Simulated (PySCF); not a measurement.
# How long does B3LYP take for C5H16AlN?

C5H16AlN (SMILES CCC[N+](C)(C)[AlH3-]) has 23 atoms, and is taken here as neutral and with spin multiplicity 1. An NMR calculation at the B3LYP/pcSseg-1 level (206 basis functions) took 34 s in PySCF, on 1 thread of an Arm Neoverse V1.

Neighbour distances include: Al–N 2.09 Å, C–N 1.47 to 1.48 Å, C–C 1.52 Å, Al–H 1.61 Å. NMR calculations, computed with PySCF 2.14.0 (with in-house routines). Settings: pcSseg-1 (206 functions); density fitting. Each run used 1 thread of an Arm Neoverse V1.

| Method | Mean C shielding (ppm) | Mean H shielding (ppm) | HOMO–LUMO gap (eV) | Wall time | Notes |
| --- | --- | --- | --- | --- | --- |
| B3LYP | 139.4 | 29.08 | 7.53 | 34 s |  |
| PBE0 | 146.2 | 28.95 | 8.34 | 37 s | continuum solvent, dichloromethane |

No cost ratio is given, since the runs differ in settings.

Times are wall-clock times, each measured once on a shared host, where other jobs can slow it. Results belong to these settings; their convergence is not shown here.
